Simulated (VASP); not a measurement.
# What PBE and PBE0 cost for La8ScGa7O24

The system is a supercell of composition La8ScGa7O24. A run at the PBE0 level (40 atoms, 1×1×1 shifted k mesh) took 27 min in VASP, with 1 MPI rank on an AMD EPYC (Zen 5).

Cell: 40 atoms, edges of 7.729 Å, angles of 90°, 11.54 Å³ per atom. Single points with forces, stress and fields on a grid, computed with VASP 6.6.1. Settings: plane waves to 520 eV with PAW (Ga_d, La, O, Sc_sv); a 1×1×1 shifted k mesh; no spin polarisation; symmetry off. Each one ran with 1 MPI rank on an AMD EPYC (Zen 5).
- PBE: 5.3 min; gap 3.84 eV, pressure 11.1 GPa, largest force 2.649 eV/Å
- PBEsol: 6.1 min; gap 3.82 eV, pressure 3.7 GPa, largest force 2.626 eV/Å
- PBE0 (PRECFOCK = Fast): 27 min; gap 6.35 eV, pressure 4.7 GPa, largest force 2.843 eV/Å

On like hardware and at like settings, PBE0 took about 5.1 times as long as PBE. The gap is 2.51 eV wider with PBE0 than with PBE. The forces show that the atoms are well away from equilibrium. The time of PBE0 includes a first step with PBE, which took 5.1 min.

Each step of the PBE0 run was launched with `mpirun -np 1 vasp_std > vasp.out`.

Each time is the wall time of a single run on a shared host, where other jobs can slow it. Gaps lie between the cell's highest filled and lowest empty level on the k mesh. The 1×1×1 mesh is coarse, and a denser one would cost more. Results belong to these settings; their convergence is not shown here.
